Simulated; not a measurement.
The cost of calculations on C3H10Si2

C3H10Si2 (SMILES CC=C([SiH3])[SiH3]) has 15 atoms, and is taken here as neutral and with spin multiplicity 1. A run at the CCSD(T)/def2-TZVPP level (317 basis functions) took 21 min, on 4 threads of an Arm Neoverse V1.

Neighbour distances: Si–C 1.86 to 1.87 Å, C–C 1.34 to 1.49 Å, Si–H 1.49 Å, C–H 1.09 Å. Single points, computed with an electronic-structure code. Hardware for each run: 4 threads of an Arm Neoverse V1.

Method     Basis                       Energy (hartree)  Correlation energy (hartree)  HOMO–LUMO gap (eV)  Dipole (D)  Wall time  Notes
PBE-D4     def2-TZVPP (317 functions)  −698.88583        –                             4.81                1.69        3.9 s      also forces
r²SCAN-D4  def2-TZVPP (317 functions)  −699.22595        –                             5.19                1.74        7.5 s      also forces
PBE0-D4    def2-TZVPP (317 functions)  −698.96657        –                             6.85                –           4.9 s
ωB97M-V    def2-TZVPP (317 functions)  −699.23251        –                             11.05               1.69        20 s       also forces
ωB97X-V    def2-TZVPP (317 functions)  −699.23063        –                             11.30               –           13 s
B2PLYP     def2-TZVPP (317 functions)  −698.99429        –                             –                   –           9.5 s      13 frozen orbitals
MP2        def2-QZVPP (611 functions)  −698.16484        −0.80686                      –                   –           47 s       13 frozen orbitals
CCSD(T)    def2-TZVPP (317 functions)  −698.19435        −0.85987                      –                   –           21 min     13 frozen orbitals

With matching settings and hardware, r²SCAN-D4/def2-TZVPP took about 1.9 times as long as PBE-D4/def2-TZVPP, and ωB97M-V/def2-TZVPP about 5.0 times. No ratio to PBE-D4/def2-TZVPP is drawn for the other higher levels, since the runs differ in settings.

The CCSD(T)/def2-TZVPP run was launched with:
    dft run in.yaml --threads 4 --pin off --events-out ev --progress --plain --max-ram 10444MiB

Times are wall-clock times, each measured once on a shared host, where other jobs can slow it. The times of the program are those of a development build of December 2026. Unless noted, its times include a search for a lower state from other starts. Results belong to these settings; their convergence is not shown here.
